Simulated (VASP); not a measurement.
# How long does r²SCAN take for V2N?

The system is a slab of composition V2N. A run at the r²SCAN level (3 atoms, 18×18×1 k mesh) took 16 min in VASP, with 1 MPI rank on an AMD EPYC (Zen 5).

Cell: 3 atoms, edges of 2.867, 2.867 and 30.000 Å, angles of 90°, 90° and 120°. Single points with forces, stress and fields on a grid, computed with VASP 6.6.1. Settings: an 18×18×1 k mesh; no spin polarisation. Each run used 1 MPI rank on an AMD EPYC (Zen 5).
- PBE-D3(BJ) (plane waves to 520 eV with PAW (N, V_sv)): 4.0 min; no gap, largest force 0.093 eV/Å
- r²SCAN (plane waves to 580 eV with PAW (N, V_sv)): 16 min; no gap, largest force 0.111 eV/Å

No cost ratio is given, since the runs differ in settings. The time of r²SCAN includes a first step with PBE, which took 3.9 min.

Each step of the r²SCAN run was launched with `mpirun -np 1 vasp_std > vasp.out`.

Each time is the wall time of a single run on a host shared with other jobs, which makes it rough. The results hold for the settings shown, and need not be converged.
